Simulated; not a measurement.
# The cost of calculations on C3H7BS

C3H7BS (SMILES BC(=C)SC) has 12 atoms, and is taken here as neutral and with spin multiplicity 1. A run at the CCSD(T)/def2-TZVPP level (264 basis functions) needed 2.8 min, on 4 threads of an Arm Neoverse V1. Every run below took under five minutes.

Neighbour distances include: C–S 1.76 to 1.79 Å, C–C 1.35 Å, B–C 1.54 Å, C–H 1.08 to 1.09 Å. Single points, run with an electronic-structure code. Each run used 4 threads of an Arm Neoverse V1.

| Method | Basis | Energy (hartree) | Correlation energy (hartree) | HOMO–LUMO gap (eV) | Dipole (D) | Wall time | Notes |
| --- | --- | --- | --- | --- | --- | --- | --- |
| PBE-D4 | def2-TZVPP (264 functions) | −541.21778 | – | 2.10 | 0.42 | 2.7 s | also forces |
| r²SCAN-D4 | def2-TZVPP (264 functions) | −541.47199 | – | 2.50 | 0.47 | 5.5 s | also forces |
| B3LYP-D4 | def2-TZVPP (264 functions) | −541.63750 | – | 3.67 | 0.41 | 5.0 s | also forces |
| PBE0-D4 | def2-TZVPP (264 functions) | −541.27344 | – | 4.06 | – | 3.1 s |  |
| ωB97X-V | def2-TZVPP (264 functions) | −541.48958 | – | 8.42 | – | 8.0 s |  |
| B2PLYP | def2-TZVPP (264 functions) | −541.32410 | – | – | – | 6.0 s | 9 frozen orbitals |
| MP2 | def2-QZVPP (508 functions) | −540.76242 | −0.82946 | – | – | 27 s | 9 frozen orbitals |
| CCSD(T) | def2-TZVPP (264 functions) | −540.78295 | −0.86792 | – | – | 2.8 min | 9 frozen orbitals |

At the same numerical settings on the same kind of machine, r²SCAN-D4/def2-TZVPP took about 2.1 times as long as PBE-D4/def2-TZVPP, and B3LYP-D4/def2-TZVPP about 1.9 times. No ratio to PBE-D4/def2-TZVPP is drawn for the other higher levels, since the runs differ in settings.

The CCSD(T)/def2-TZVPP run was launched with `dft run in.yaml --threads 4 --pin off --events-out ev --progress --plain --max-ram 10444MiB`.

Each time is the wall time of a single run on a shared host, where other jobs can slow it. The times of the program are those of a development build of December 2026. Unless noted, its times include a search for a lower state from other starts. The results hold for the settings shown, and need not be converged.
